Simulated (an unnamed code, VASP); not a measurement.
# Timings for InAlSb2: r²SCAN

The system is a crystal of composition InAlSb2. A relaxation of cell and atoms at the r²SCAN+rVV10 level (4 atoms, 8×8×8 k mesh) took 10 min in the unnamed code, on 2 threads of an Intel Xeon at 2.5 GHz (Skylake/Cascade Lake).

Starting cell: 4 atoms, space group R-3m, edges of 9.015 Å, angles of 25.3°, 29.44 Å³ per atom. Relaxation of cell and atoms, computed with the unnamed code. Settings: plane waves to 500 eV with PAW; an 8×8×8 k mesh; no spin polarisation. r²SCAN+rVV10 took 10 min on 2 threads of an Intel Xeon at 2.5 GHz (Skylake/Cascade Lake). Result: relaxed volume 26.71 Å³/atom, no gap.

Another cell: 8 atoms, space group C2/m, edges of 7.433, 14.730 and 7.432 Å, angles of 32.4°, 31° and 32.4°, 25.25 Å³ per atom. Single point with forces and stress, computed with VASP 6.6.1. Settings: plane waves to 500 eV with PAW (Al, In_d, Sb); a 6×4×6 k mesh; no spin polarisation; PBEsol. Result: no gap, pressure 0.2 GPa, largest force 0.014 eV/Å.

The r²SCAN+rVV10 run was launched with `dft run input.yaml --threads 2 --pin off --max-ram 2211MiB --backend cpu --events-out ev --progress --plain --runs-dir out`.

Times are wall-clock times, each measured once on a shared host, where other jobs can slow it. The times of the unnamed code are those of a development build of December 2026. The results hold for the settings shown, and need not be converged.
